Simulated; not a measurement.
# C3H9GaSi: results and run times by method

C3H9GaSi (SMILES [GaH2][CH2]C1C[SiH2]1) has 14 atoms, and is taken here as neutral and with spin multiplicity 3, which need not be its ground state. A run at the CCSD(T)/def2-SVP level (137 basis functions) finished in 60 s, on 4 threads of an Arm Neoverse V2. Every run below took under five minutes.

Neighbour distances include: Ga–C 2.39 Å, Si–C 1.86 to 2.01 Å, C–C 1.43 to 1.51 Å, Ga–H 1.59 to 1.60 Å. Single points, computed with an electronic-structure code. Settings: unrestricted. Each run used 4 threads of an Arm Neoverse V2.

| Method | Basis | Energy (hartree) | Correlation energy (hartree) | Wall time | Notes |
| --- | --- | --- | --- | --- | --- |
| MP2 | def2-TZVPP (309 functions) | −2331.77638 | −0.84699 | 12 s | 17 frozen orbitals |
| CCSD(T) | def2-SVP (137 functions) | −2331.25141 | −0.80291 | 60 s | 17 frozen orbitals |

No ratio is drawn from the two times, since the runs differ in settings.

The CCSD(T)/def2-SVP run was launched with `dft run input.yaml --threads 4 --pin off --max-ram 7830MiB --events-out events.jsonl --progress --plain --runs-dir runs`.

Each time is the wall time of a single run on a host shared with other jobs, which makes it rough. The program was a development build of December 2026, and later builds may differ in speed. Unless noted, its times include a search for a lower state from other starts. The results hold for the settings shown, and need not be converged.
